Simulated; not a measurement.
# CH8AlN at 6 levels of theory: results, times and hardware

CH8AlN has 11 atoms, and is taken here as neutral and with spin multiplicity 1. A run at the CCSD(T)/def2-TZVPP level (216 basis functions) finished in 69 s, on 2 threads of an Arm Neoverse V2. Every run below took under five minutes.

Neighbour distances include: Al–C 2.06 Å, C–N 1.51 Å, Al–H 1.60 to 1.65 Å, N–H 1.02 to 1.03 Å. Single points, run with an electronic-structure code. Settings: def2-TZVPP (216 functions). Each one ran with 2 threads of an Arm Neoverse V2.
- PBE-D4: 2.4 s; energy −339.81967 hartree
- r²SCAN-D4: 5.5 s; energy −340.00211 hartree
- B3LYP-D4: 2.7 s; energy −340.13387 hartree
- PBE0-D4: 2.9 s; energy −339.85967 hartree, HOMO–LUMO gap 6.63 eV
- ωB97M-V: 10 s; energy −340.00606 hartree
- CCSD(T) (7 frozen orbitals): 69 s; energy −339.45341 hartree, correlation energy −0.57598 hartree

On like hardware and at like settings, r²SCAN-D4 took about 2.3 times as long as PBE-D4, ωB97M-V about 4.2 times and CCSD(T) about 29 times.

The CCSD(T) run was launched with `dft run in.yaml --threads 2 --pin off --events-out ev --progress --plain --max-ram 4352MiB`.

Times are wall-clock times, each measured once on a shared host, where other jobs can slow it. The times of the program are those of a development build of December 2026. Unless noted, its times include a search for a lower state from other starts. The results hold for the settings shown, and need not be converged.
